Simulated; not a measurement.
# Timings for CH4O2Se: B3LYP and PBE0

CH4O2Se has 8 atoms, and is taken here with a charge of +1 and with spin multiplicity 2. A run at the PBE0/def2-TZVPD level (210 basis functions) took 14 s, on 2 threads of an Arm Neoverse V1. Every run below took under a minute.

Neighbour distances include: C–Se 2.02 Å, C–O 1.37 Å, Se–H 1.47 Å, O–H 0.96 Å. Single point with forces, run with an electronic-structure code. Settings: def2-mTZVP (115 functions); unrestricted; density fitting. B3LYP-D3(BJ) took 7.5 s on 2 threads of an Intel Xeon 6975P-C (Granite Rapids). Result: energy −2592.26477 hartree.

Another geometry was used too. Neighbour distances include: C–Se 2.03 Å, C–O 1.38 Å, Se–H 1.48 Å, O–H 0.97 Å. Single point, run with an electronic-structure code. Settings: def2-TZVPD (210 functions); unrestricted. PBE0 took 14 s on 2 threads of an Arm Neoverse V1. Result: energy −2591.75370 hartree.

The PBE0/def2-TZVPD run was launched with `dft run input.yaml --threads 2 --pin off --max-ram 4350MiB --events-out events.jsonl --progress --plain --runs-dir runs`.

Times are wall-clock times, each measured once on a host shared with other jobs, which makes it rough. The program was a development build of December 2026, and later builds may differ in speed. Unless noted, its times include a search for a lower state from other starts. The results hold for the settings shown, and need not be converged.
